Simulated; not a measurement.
# GaSi2H2ClF2: results and run times by method

GaSi2H2ClF2 (SMILES [F][Ga+][SiH-][SiH](F)Cl) has 8 atoms, and is taken here as neutral and with spin multiplicity 1. A run at the r²SCAN-D4/def2-SVP level (124 basis functions) took 1.5 s, on 2 threads of an Intel Xeon 6975P-C (Granite Rapids). Every run below took under ten seconds.

Neighbour distances include: Ga–Si 2.65 Å, Ga–F 1.81 Å, Si–Cl 2.04 Å, Si–Si 2.33 Å. Single points, run with an electronic-structure code. Each one ran with 2 threads of an Intel Xeon 6975P-C (Granite Rapids).

| Method | Basis | Energy (hartree) | HOMO–LUMO gap (eV) | Wall time | Notes |
| --- | --- | --- | --- | --- | --- |
| r²SCAN-D4 | def2-SVP (124 functions) | −3164.13478 | 2.26 | 1.5 s | no search from other starts |
| HF | STO-3G (57 functions) | −3123.89282 | – | 0.36 s |  |

No cost ratio is given, since the runs differ in settings.

The r²SCAN-D4/def2-SVP run was launched with `dft run input.yaml --threads 2 --pin off --max-ram 4350MiB --events-out events.jsonl --progress --plain --runs-dir runs`.

Times are wall-clock times, each measured once on a host shared with other jobs, which makes it rough. The program was a development build of December 2026, and later builds may differ in speed. Unless noted, its times include a search for a lower state from other starts. Results belong to these settings; their convergence is not shown here.
